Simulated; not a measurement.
What HF and r²SCAN cost for CH5FGeO2

CH5FGeO2 (SMILES OC[O][GeH2][F]) has 10 atoms, and is taken here as neutral and with spin multiplicity 1. A run at the r²SCAN-D4/def2-SVP level (113 basis functions) took 9.1 s, on 2 threads of an Intel Xeon at 2.5 GHz (Skylake/Cascade Lake). Every run below took under ten seconds.

Neighbour distances include: Ge–F 1.73 Å, Ge–O 1.77 Å, C–O 1.37 to 1.41 Å, Ge–H 1.50 Å. Single points, computed with an electronic-structure code. Each run used 2 threads of an Intel Xeon at 2.5 GHz (Skylake/Cascade Lake).

Method     Basis                     Energy (hartree)  Wall time  Notes
r²SCAN-D4  def2-SVP (113 functions)  −2367.80977       9.1 s      no search from other starts
HF         STO-3G (43 functions)     −2337.81247       2.3 s

No ratio is drawn from the two times, since the runs differ in settings. A busy host probably lengthened the run of HF/STO-3G.

The r²SCAN-D4/def2-SVP run was launched with:
    dft run input.yaml --threads 2 --pin off --max-ram 4350MiB --events-out events.jsonl --progress --plain --runs-dir runs

Times are wall-clock times, each measured once on a shared host, where other jobs can slow it. The times of the program are those of a development build of December 2026. Unless noted, its times include a search for a lower state from other starts. Results belong to these settings; their convergence is not shown here.
